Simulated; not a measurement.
# What PBE and HSE06 cost for LaGa15N15

The system is a supercell of composition LaGa15N15. A run at the HSE06 level (31 atoms, 1×1×1 shifted k mesh) needed 24 s, on one NVIDIA H100 GPU and 2 threads of an AMD EPYC 7R13 (Zen 3). Every run below took under a minute.

Cell: 31 atoms, edges of 6.437, 6.437 and 10.487 Å, angles of 90°, 90° and 120°, 12.14 Å³ per atom. Single points with forces, run with an electronic-structure code. Settings: spin-polarised; total moment held. Each run used one NVIDIA H100 GPU and 2 threads of an AMD EPYC 7R13 (Zen 3).
- LDA (plane waves to 420 eV with PAW (an earlier set); 1×1×1 shifted mesh): 8.1 s; gap 0.28 eV, largest force 0.277 eV/Å, net moment 1.00 μB
- PBE (plane waves to 420 eV with PAW (an earlier set); 2×2×2 shifted mesh): 10 s; gap 0.19 eV, largest force 0.425 eV/Å, net moment 1.00 μB
- r²SCAN (plane waves to 500 eV with PAW (an earlier set); 1×1×1 shifted mesh): 8.4 s; gap 0.80 eV, largest force 0.228 eV/Å, net moment 1.00 μB
- HSE06 (plane waves to 420 eV with PAW (an earlier set); 1×1×1 shifted mesh): 24 s; gap 1.32 eV, largest force 0.358 eV/Å, net moment 1.00 μB

No ratio to PBE is drawn for r²SCAN or HSE06, since the runs differ in settings. From LDA to HSE06 the gap goes from 0.28 to 1.32 eV. At one k point in this cell, the results of HSE06 may be off.

Each time is the wall time of a single run on a shared host, where other jobs can slow it. Other jobs may have used the GPU too. The times of the program are those of a development build of December 2026. With spin, its times can include a search for a lower state. Gaps lie between the cell's highest filled and lowest empty level on the k mesh. The 1×1×1 mesh is coarse, and a denser one would cost more. The results hold for the settings shown, and need not be converged.
